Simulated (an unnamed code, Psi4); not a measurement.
# Timings for VO2: PBE, RPA@PBE and more

VO2 has 3 atoms, and is taken here as neutral and with spin multiplicity 2. A run at the RPA@PBE/def2-TZVP level (107 basis functions) needed 1.4 s in the unnamed code, on 4 threads of an Arm Neoverse V2, building on an earlier run.

Neighbour distances: V–O 1.60 Å. Single points, computed with the unnamed code. Settings: unrestricted; no search from other starts. Hardware for each run: 4 threads of an Arm Neoverse V2.

| Method | Basis | Energy (hartree) | Correlation energy (hartree) | Dipole (D) | Wall time | Notes |
| --- | --- | --- | --- | --- | --- | --- |
| PBE-D4 | def2-TZVP (107 functions) | −1094.19405 | – | 5.18 | 1.0 s | started from an earlier run; also forces |
| revPBE-D4 | def2-TZVP (107 functions) | −1094.42803 | – | – | 0.95 s | started from an earlier run |
| B97M-V | def2-TZVP (107 functions) | −1094.25299 | – | – | 8.5 s | started from an earlier run |
| r²SCAN-D4 | def2-TZVP (107 functions) | −1094.44976 | – | – | 4.0 s | started from an earlier run |
| HF | 6-31G (45 functions) | −1092.40153 | – | – | 0.50 s |  |
| B3LYP-D4 | def2-TZVP (107 functions) | −1094.54829 | – | – | 2.3 s | started from an earlier run |
| r²SCAN0-D4 | def2-TZVP (107 functions) | −1094.35162 | – | – | 4.6 s | started from an earlier run |
| ωB97M-V | def2-TZVP (107 functions) | −1094.40902 | – | – | 10 s | started from an earlier run |
| PBE-QIDH | def2-TZVP (107 functions) | −1093.99135 | – | – | 2.6 s | 7 frozen orbitals; started from an earlier run |
| MP2 | def2-TZVP (107 functions) | −1093.39903 | −0.80193 | – | 1.9 s | 7 frozen orbitals; started from an earlier run |
| RPA@PBE | def2-TZVP (107 functions) | −1093.87891 | −1.40862 | – | 1.4 s | 7 frozen orbitals; started from an earlier run |

No ratio to PBE-D4/def2-TZVP is drawn for the higher levels, since the runs differ in settings. ⟨S²⟩ of the unrestricted determinant reaches 2.06, against 0.75 for a pure spin state.

Another geometry was used too. Neighbour distances: V–O 1.53 Å. Single points, computed with Psi4 1.11. Settings: unrestricted.

| Method | Basis | Energy (hartree) | Correlation energy (hartree) | Dipole (D) | Notes |
| --- | --- | --- | --- | --- | --- |
| PWB6K | def2-TZVPPD (147 functions) | −1099.27924 | – | 6.13 | DKH2; density fitting |
| DSD-PBEP86 | def2-SVPD (80 functions) | −1093.47689 | – | – | 7 frozen orbitals; density fitting for correlation |
| MP2 | 6-31G** (62 functions) | −1093.18537 | −0.76870 | – | 7 frozen orbitals |

No ratio to PWB6K/def2-TZVPPD is drawn for DSD-PBEP86/def2-SVPD or MP2/6-31G**, since the runs differ in hardware or settings.

The RPA@PBE/def2-TZVP run was launched with `dft run in.yaml --threads 4 --pin off --events-out ev --progress --plain --max-ram 3916MiB`.

Each time is the wall time of a single run on a shared host, where other jobs can slow it. The unnamed code was a development build of December 2026, and later builds may differ in speed. The results hold for the settings shown, and need not be converged.
